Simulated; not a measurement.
CH2BFIn at 2 levels of theory: results, times and hardware

CH2BFIn (SMILES B=[CH][In][F]) has 6 atoms, and is taken here as neutral and with spin multiplicity 2. A run at the r²SCAN-D4/def2-SVP level (78 basis functions) took 6.6 s, on 1 thread of an Intel Xeon at 2.5 GHz (Skylake/Cascade Lake).

Neighbour distances include: In–F 2.06 Å, In–C 2.52 Å, B–C 1.36 Å, C–H 1.07 Å. Single points, run with an electronic-structure code. Settings: unrestricted. Each one ran with 1 thread of an Intel Xeon at 2.5 GHz (Skylake/Cascade Lake).

Method     Basis                    Energy (hartree)  Wall time  Notes
r²SCAN-D4  def2-SVP (78 functions)  −353.92702        6.6 s      no search from other starts; core potential
HF         STO-3G (44 functions)    −5843.70483       7.2 s

No ratio is drawn from the two times, since the runs differ in settings.

The r²SCAN-D4/def2-SVP run was launched with:
    dft run input.yaml --threads 1 --pin off --max-ram 2610MiB --events-out events.jsonl --progress --plain --runs-dir runs

Each time is the wall time of a single run on a host shared with other jobs, which makes it rough. The program was a development build of December 2026, and later builds may differ in speed. Unless noted, its times include a search for a lower state from other starts. Results belong to these settings; their convergence is not shown here.
